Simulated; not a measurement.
# The cost of calculations on OsP4H14

OsP4H14 has 19 atoms, and is taken here with a charge of +1 and with spin multiplicity 2. A run at the PBE0-D4/def2-TZVP level (272 basis functions) finished in 30 s, on 4 threads of an Intel Xeon 6975P-C (Granite Rapids). Every run below took under a minute.

Neighbour distances: Os–P 2.31 to 2.34 Å, Os–H 1.68 Å, P–H 1.43 to 1.45 Å. Single points, computed with an electronic-structure code. Settings: def2-TZVP (272 functions); unrestricted; no search from other starts; core potential. Each one ran with 4 threads of an Intel Xeon 6975P-C (Granite Rapids).
- PBE-D4 (started from an earlier run): 7.0 s; energy −1463.78534 hartree
- r²SCAN-D4 (started from an earlier run): 12 s; energy −1464.32324 hartree
- PBE0-D4: 30 s; energy −1463.86038 hartree

No ratio to PBE-D4 is drawn for r²SCAN-D4 or PBE0-D4, because of different settings or a start from an earlier run.

The PBE0-D4 run was launched with `dft run in.yaml --threads 4 --pin off --events-out ev --progress --plain --max-ram 8704MiB`.

Each time is the wall time of a single run on a shared host, where other jobs can slow it. The times of the program are those of a development build of December 2026. The results hold for the settings shown, and need not be converged.
